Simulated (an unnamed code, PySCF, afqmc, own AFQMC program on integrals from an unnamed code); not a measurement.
# BH2 at 17 levels of theory: results, times and hardware

BH2 has 3 atoms, and is taken here with a charge of −1 and with spin multiplicity 3, which need not be its ground state. A run at the CCSDT(Q)/aug-cc-pVTZ level (92 basis functions) took 24 s in the unnamed code, on one NVIDIA H100 GPU and 2 threads of an AMD EPYC 7R13 (Zen 3).

Neighbour distances: B–H 1.21 Å. The geometry need not be a minimum. Single points, run with the unnamed code.

| Method | Basis | Energy (hartree) | Correlation energy (hartree) | Wall time | Hardware | Notes |
| --- | --- | --- | --- | --- | --- | --- |
| LDA | aug-cc-pVTZ (92 functions) | −25.63179 | – | 4.6 s | 1 × NVIDIA H100 + 2 threads, AMD EPYC 7R13 (Zen 3) | unrestricted |
| PBE | aug-cc-pVTZ (92 functions) | −25.90216 | – | 3.2 s | 1 × NVIDIA H100 + 2 threads, AMD EPYC 7R13 (Zen 3) | unrestricted |
| r²SCAN | aug-cc-pVTZ (92 functions) | −25.93397 | – | 4.5 s | 1 × NVIDIA H100 + 2 threads, AMD EPYC 7R13 (Zen 3) | unrestricted |
| HF | aug-cc-pVTZ (92 functions) | −25.74513 | – | 1.0 s | 1 thread, AMD EPYC 7R13 (Zen 3) | unrestricted |
| B3LYP | aug-cc-pVTZ (92 functions) | −25.95864 | – | 3.3 s | 1 × NVIDIA H100 + 2 threads, AMD EPYC 7R13 (Zen 3) | unrestricted |
| PBE0 | aug-cc-pVTZ (92 functions) | −25.90878 | – | 6.0 s | 1 × NVIDIA H100 + 2 threads, AMD EPYC 7R13 (Zen 3) | unrestricted |
| ωB97M-V | aug-cc-pVTZ (92 functions) | −25.91972 | – | 10 s | 1 × NVIDIA H100 + 2 threads, AMD EPYC 7R13 (Zen 3) | unrestricted |
| B2PLYP | aug-cc-pVTZ (92 functions) | −25.91348 | – | 9.0 s | 1 × NVIDIA H100 + 2 threads, AMD EPYC 7R13 (Zen 3) | 1 frozen orbital; unrestricted |
| MP2 | 6-31++G** (31 functions) | −25.81862 | −0.08095 | 0.33 s | 1 thread, Arm Neoverse V1 | 1 frozen orbital; unrestricted; also forces |
| RPA@PBE | aug-cc-pVTZ (92 functions) | −25.96759 | −0.23157 | 11 s | 1 × NVIDIA H100 + 2 threads, AMD EPYC 7R13 (Zen 3) | 1 frozen orbital; unrestricted |
| MRCISD+Q(4,4) | aug-cc-pVDZ (41 functions) | −25.85097 | – | 1.0 s | 1 thread, AMD EPYC 7R13 (Zen 3) | frozen core; restricted open-shell |
| CCSD(T) | aug-cc-pVTZ (92 functions) | −25.87225 | −0.12711 | 8.0 s | 1 × NVIDIA H100 + 2 threads, AMD EPYC 7R13 (Zen 3) | 1 frozen orbital; unrestricted |
| CCSD(T) | def2-QZVPPD (129 functions) | −25.87463 | −0.13006 | 10 s | 1 × NVIDIA H100 + 1 thread, AMD EPYC 7R13 (Zen 3) | 1 frozen orbital; unrestricted |
| CCSDT(Q) | aug-cc-pVTZ (92 functions) | −25.87310 | −0.12797 | 24 s | 1 × NVIDIA H100 + 2 threads, AMD EPYC 7R13 (Zen 3) | 1 frozen orbital; unrestricted |
| CCSDTQ | aug-cc-pVDZ (41 functions) | −25.85132 | −0.11262 | 45 s | 1 × NVIDIA H100 + 2 threads, AMD EPYC 7R13 (Zen 3) | 1 frozen orbital; unrestricted |
| full CI | aug-cc-pVDZ (41 functions) | −25.85131 | – | 12 s | 1 × NVIDIA H100 + 2 threads, AMD EPYC 7R13 (Zen 3) | 1 frozen orbital; restricted open-shell |

No ratio to PBE/aug-cc-pVTZ is drawn for the higher levels, because of different hardware or settings or searches for a lower state. The highest filled level lies above zero in at least one run, where the extra charge is then held only by the finite basis. CCSDT(Q)/aug-cc-pVTZ lies 0.85 millihartree below CCSD(T)/aug-cc-pVTZ.

The geometry is the same as above. Single point, run with afqmc (an in-house AFQMC program). Settings: aug-cc-pVTZ (92 functions); unrestricted; 6 correlated electrons; integrals made beforehand; AFQMC/HF (phaseless, with the HF trial state; statistical error 0.72 millihartree). Result: energy −25.87086 hartree.

Another geometry was used too. Neighbour distances: B–H 1.22 Å. Single points, run with PySCF 2.14.0 (with in-house routines). Settings: unrestricted. Each run used 1 thread of an Arm Neoverse V1.

| Method | Basis | Energy (hartree) | Correlation energy (hartree) | Notes |
| --- | --- | --- | --- | --- |
| HF | aug-cc-pVTZ (92 functions) | −25.74474 | – | density fitting |
| M06-2X | ma-def2-TZVP (47 functions) | −25.92981 | – | density fitting |
| MP2 | aug-cc-pVTZ (92 functions) | −25.84916 | −0.10444 | 1 frozen orbital |
| CCSD(T) | aug-cc-pVTZ (92 functions) | −25.87207 | −0.12734 | 1 frozen orbital |

No ratio to HF/aug-cc-pVTZ is drawn for M06-2X/ma-def2-TZVP, MP2/aug-cc-pVTZ or CCSD(T)/aug-cc-pVTZ, since the runs differ in settings. The highest filled level lies above zero in at least one run, where the extra charge is then held only by the finite basis. MP2/aug-cc-pVTZ gives 82 % of the correlation energy of CCSD(T)/aug-cc-pVTZ.

The CCSDT(Q)/aug-cc-pVTZ run was launched with `dft run in.yaml --threads 2 --pin off --events-out ev --progress --plain --max-ram 23808MiB --backend cuda --devices 0, --max-vram 18GiB`.

Times are wall-clock times, each measured once on a host shared with other jobs, which makes it rough. Other jobs may have used the GPU too. The unnamed code was a development build of December 2026, and later builds may differ in speed. Unless noted, its times include a search for a lower state from other starts. The results hold for the settings shown, and need not be converged.
